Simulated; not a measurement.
The cost of calculations on CHF2MgSi

CHF2MgSi (SMILES [F][Mg-]1[C+]=[SiH-]1F) has 6 atoms, and is taken here with a charge of −1 and with spin multiplicity 1. A run at the r²SCAN-D4/def2-SVPD level (119 basis functions) took 3.9 s, on 2 threads of an Intel Xeon at 2.5 GHz (Skylake/Cascade Lake). Every run below took under ten seconds.

Neighbour distances include: Mg–Si 2.72 Å, Si–F 1.73 Å, Mg–F 1.78 Å, Si–C 1.74 Å. Single points, computed with an electronic-structure code. Hardware for each run: 2 threads of an Intel Xeon at 2.5 GHz (Skylake/Cascade Lake).

Method     Basis                      Energy (hartree)  Wall time  Notes
r²SCAN-D4  def2-SVPD (119 functions)  −727.55386        3.9 s      no search from other starts
HF         STO-3G (34 functions)      −716.43403        0.52 s

No cost ratio is given, since the runs differ in settings.

The r²SCAN-D4/def2-SVPD run was launched with:
    dft run input.yaml --threads 2 --pin off --max-ram 4350MiB --events-out events.jsonl --progress --plain --runs-dir runs

Each time is the wall time of a single run on a host shared with other jobs, which makes it rough. The program was a development build of December 2026, and later builds may differ in speed. Unless noted, its times include a search for a lower state from other starts. The results hold for the settings shown, and need not be converged.
